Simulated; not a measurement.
# How long does CCSD(T) take for CH4BISi?

CH4BISi (SMILES I[SiH]1BC1) has 8 atoms, and is taken here as neutral and with spin multiplicity 1. A run at the CCSD(T)/def2-TZVPP level (210 basis functions) took 2.9 min, on 2 threads of an Arm Neoverse V1.

Neighbour distances include: Si–I 2.43 Å, Si–C 2.04 Å, B–Si 1.89 Å, B–C 1.48 Å. Single points, run with an electronic-structure code. Settings: core potential. Hardware for each run: 2 threads of an Arm Neoverse V1.

| Method | Basis | Energy (hartree) | Correlation energy (hartree) | HOMO–LUMO gap (eV) | Dipole (D) | Wall time | Notes |
| --- | --- | --- | --- | --- | --- | --- | --- |
| LDA | def2-TZVPP (210 functions) | −650.33015 | – | 3.40 | – | 1.8 s |  |
| revPBE-D4 | def2-TZVPP (210 functions) | −652.55281 | – | 3.51 | – | 3.0 s |  |
| B97M-V | def2-TZVPP (210 functions) | −652.49453 | – | 3.95 | – | 15 s |  |
| r²SCAN-D4 | def2-TZVPP (210 functions) | −652.61893 | – | 3.89 | 1.27 | 7.0 s | also forces |
| HSE06-D4 | def2-TZVPP (210 functions) | −652.36854 | – | 4.61 | – | 4.8 s |  |
| PBE0-D4 | def2-TZVPP (210 functions) | −652.38124 | – | 5.37 | – | 4.1 s |  |
| r²SCANh-D4 | def2-TZVPP (210 functions) | −652.60474 | – | 4.58 | – | 7.5 s |  |
| B2PLYP | def2-TZVPP (210 functions) | −652.21277 | – | – | – | 8.5 s | 11 frozen orbitals |
| MP2 | def2-QZVPP (386 functions) | −651.56670 | −1.08394 | – | – | 33 s | 11 frozen orbitals |
| RPA@PBE | def2-TZVPP (210 functions) | −651.72620 | −1.30110 | – | – | 9.0 s | 11 frozen orbitals |
| CCSD(T) | def2-TZVPP (210 functions) | −651.38849 | −0.91848 | – | – | 2.9 min | 11 frozen orbitals |

With matching settings and hardware, B2PLYP/def2-TZVPP took about 4.9 times as long as LDA/def2-TZVPP, RPA@PBE/def2-TZVPP about 5.1 times and CCSD(T)/def2-TZVPP about 98 times. No ratio to LDA/def2-TZVPP is drawn for r²SCAN-D4/def2-TZVPP or MP2/def2-QZVPP, since the runs differ in settings.

The CCSD(T)/def2-TZVPP run was launched with `dft run in.yaml --threads 2 --pin off --events-out ev --progress --plain --max-ram 4352MiB`.

Each time is the wall time of a single run on a shared host, where other jobs can slow it. The program was a development build of December 2026, and later builds may differ in speed. Unless noted, its times include a search for a lower state from other starts. Results belong to these settings; their convergence is not shown here.
